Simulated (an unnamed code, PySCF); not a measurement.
# CH11GeNSi2: results and run times by method

CH11GeNSi2 (SMILES [CH3][GeH2][SiH](N)[SiH3]) has 16 atoms, and is taken here as neutral and with spin multiplicity 1. An NMR calculation at the PBE0/pcSseg-1 level (178 basis functions) needed 34 s in PySCF, on 1 thread of an Arm Neoverse V1.

Neighbour distances include: Ge–Si 2.35 Å, Ge–C 1.97 Å, Si–Si 2.31 Å, Si–N 1.73 Å. NMR calculation with field gradients, run with PySCF 2.14.0 (with in-house routines). Settings: pcSseg-1 (178 functions); density fitting. PBE0 took 34 s on 1 thread of an Arm Neoverse V1. Result: mean C shielding 195.6 ppm, mean H shielding 29.48 ppm, HOMO–LUMO gap 6.87 eV.

Neighbour distances at the start include: Ge–Si 2.31 Å, Ge–C 1.89 Å, Si–Si 2.22 Å, Si–N 1.75 Å. Geometry optimisation, run with the unnamed code. Settings: def2-SVP (151 functions); HF. Result: energy −2751.46006 hartree, dipole 1.42 D.

Each time is the wall time of a single run on a host shared with other jobs, which makes it rough. The unnamed code was a development build of December 2026. Results belong to these settings; their convergence is not shown here.
